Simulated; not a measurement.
# C2H3S at 11 levels of theory: results, times and hardware

C2H3S has 6 atoms, and is taken here as neutral and with spin multiplicity 2. A run at the CCSD(T)/def2-TZVPP level (146 basis functions) finished in 19 s, on 2 threads of an Intel Xeon 6975P-C (Granite Rapids).

Neighbour distances: C–C 1.20 Å, S–H 1.34 Å, C–H 1.07 Å. No bond of normal length joins C2H2 and HS, which come within 2.94 Å. Single points, run with an electronic-structure code. Settings: unrestricted. Hardware for each run: 2 threads of an Intel Xeon 6975P-C (Granite Rapids).

| Method | Basis | Energy (hartree) | Correlation energy (hartree) | Wall time | Notes |
| --- | --- | --- | --- | --- | --- |
| BLYP-D4 | def2-TZVPP (146 functions) | −476.09774 | – | 1.8 s |  |
| PBE-D4 | def2-TZVPP (146 functions) | −475.84020 | – | 1.7 s |  |
| B97M-V | def2-TZVPP (146 functions) | −476.01392 | – | 5.5 s |  |
| r²SCAN-D4 | def2-TZVPP (146 functions) | −476.03866 | – | 3.1 s |  |
| B3LYP-D4 | def2-TZVPP (146 functions) | −476.14806 | – | 2.0 s |  |
| PBE0-D4 | def2-TZVPP (146 functions) | −475.87659 | – | 2.2 s |  |
| ωB97M-V | def2-TZVPP (146 functions) | −476.05570 | – | 9.5 s |  |
| B2PLYP | def2-TZVPP (146 functions) | −475.92140 | – | 3.8 s | 7 frozen orbitals |
| MP2 | def2-QZVPP (274 functions) | −475.46232 | −0.50333 | 16 s | 7 frozen orbitals |
| RPA@PBE | def2-TZVPP (146 functions) | −475.71146 | −0.80231 | 3.3 s | 7 frozen orbitals |
| CCSD(T) | def2-TZVPP (146 functions) | −475.47166 | −0.52740 | 19 s | 7 frozen orbitals |

No ratio to PBE-D4/def2-TZVPP is drawn for the higher levels, because of different settings or searches for a lower state.

The CCSD(T)/def2-TZVPP run was launched with `dft run in.yaml --threads 2 --pin off --events-out ev --progress --plain --max-ram 4352MiB`.

Each time is the wall time of a single run on a shared host, where other jobs can slow it. The program was a development build of December 2026, and later builds may differ in speed. Unless noted, its times include a search for a lower state from other starts. Results belong to these settings; their convergence is not shown here.
